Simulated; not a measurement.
# LiMg2: results and run times by method

The system is a crystal of composition LiMg2. A relaxation of cell and atoms at the r²SCAN level (3 atoms, 12×12×4 k mesh) needed 28 s, on 2 threads of an AMD EPYC 7B13 (Zen 3).

Starting cell: 3 atoms, space group P3m1, edges of 3.086, 3.086 and 15.284 Å, angles of 90°, 90° and 120°, 42.03 Å³ per atom. Relaxation of cell and atoms, run with an electronic-structure code. Further output: fields on a grid. Settings: plane waves to 500 eV with PAW; a 12×12×4 k mesh; no spin polarisation. r²SCAN took 28 s on 2 threads of an AMD EPYC 7B13 (Zen 3). Result: relaxed volume 42.54 Å³/atom, no gap.

Starting cell: 3 atoms, space group P3m1, edges of 3.131, 3.131 and 10.138 Å, angles of 90°, 90° and 120°, 28.70 Å³ per atom. Relaxation of cell and atoms, run with an electronic-structure code. Settings: plane waves to 420 eV with PAW; a 6×6×2 k mesh; no spin polarisation. PBE took 9.1 s on 2 threads of an Arm Neoverse V1. Result: relaxed volume 22.95 Å³/atom, no gap.

The r²SCAN run was launched with `dft run input.yaml --threads 2 --pin off --max-ram 5120MiB --backend cpu --events-out ev --progress --plain --runs-dir out`.

Times are wall-clock times, each measured once on a shared host, where other jobs can slow it. The times of the program are those of a development build of December 2026. Results belong to these settings; their convergence is not shown here.
